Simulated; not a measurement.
# Al2H2Cl4: results and run times by method

Al2H2Cl4 (SMILES [Cl][AlH-]1[Cl+][AlH-]([Cl])[Cl+]1) has 8 atoms, and is taken here as neutral and with spin multiplicity 3, which need not be its ground state. A run at the PBE0/def2-SVPD level (172 basis functions) finished in 1.8 min, on 2 threads of an Arm Neoverse V2. Every run below took under five minutes.

Neighbour distances: Al–Cl 2.10 to 2.30 Å, Al–H 1.57 Å. Single point, computed with an electronic-structure code. Settings: def2-SVPD (172 functions); unrestricted. PBE0 took 1.8 min on 2 threads of an Arm Neoverse V2. Result: energy −2325.38357 hartree.

Another geometry was used too. Neighbour distances: Al–Cl 2.02 to 2.21 Å, Al–H 1.53 Å. Single point, run with an electronic-structure code. Settings: def2-SVP (118 functions); unrestricted; no search from other starts. r²SCAN-D4 took 8.7 s on 2 threads of an Arm Neoverse V2. Result: energy −2326.01028 hartree.

The PBE0/def2-SVPD run was launched with `dft run input.yaml --threads 2 --pin off --max-ram 5220MiB --events-out events.jsonl --progress --plain --runs-dir runs`.

Times are wall-clock times, each measured once on a shared host, where other jobs can slow it. The program was a development build of December 2026, and later builds may differ in speed. Unless noted, its times include a search for a lower state from other starts. The results hold for the settings shown, and need not be converged.
